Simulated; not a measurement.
What r²SCAN and CCSD(T) cost for CBrClFSi

CBrClFSi (SMILES FC(Cl)=[Si+]Br) has 5 atoms, and is taken here with a charge of +1 and with spin multiplicity 1. A run at the CCSD(T)/def2-SVP level (96 basis functions) finished in 10 s, on 1 thread of an Arm Neoverse V2. Every run below took under a minute.

Neighbour distances: Si–Br 2.23 Å, C–Cl 1.67 Å, Si–C 2.04 Å, C–F 1.28 Å. Single points, computed with an electronic-structure code. Each one ran with 1 thread of an Arm Neoverse V2.

Method   Basis                       Energy (hartree)  Correlation energy (hartree)  Wall time  Notes
MP2      def2-TZVPP (194 functions)  −3458.84290       −0.93489                      8.4 s      21 frozen orbitals
CCSD(T)  def2-SVP (96 functions)     −3457.94870       −0.79555                      10 s       21 frozen orbitals

No ratio is drawn from the two times, since the runs differ in settings.

Another geometry was used too. Neighbour distances: Si–Br 2.16 Å, C–Cl 1.66 Å, Si–C 1.91 Å, C–F 1.31 Å. Single point, computed with an electronic-structure code. Settings: def2-SVP (96 functions); no search from other starts. r²SCAN-D4 took 2.7 s on 1 thread of an Arm Neoverse V2. Result: energy −3460.66613 hartree.

The CCSD(T)/def2-SVP run was launched with:
    dft run input.yaml --threads 1 --pin off --max-ram 2610MiB --events-out events.jsonl --progress --plain --runs-dir runs

Times are wall-clock times, each measured once on a host shared with other jobs, which makes it rough. The times of the program are those of a development build of December 2026. Unless noted, its times include a search for a lower state from other starts. Results belong to these settings; their convergence is not shown here.
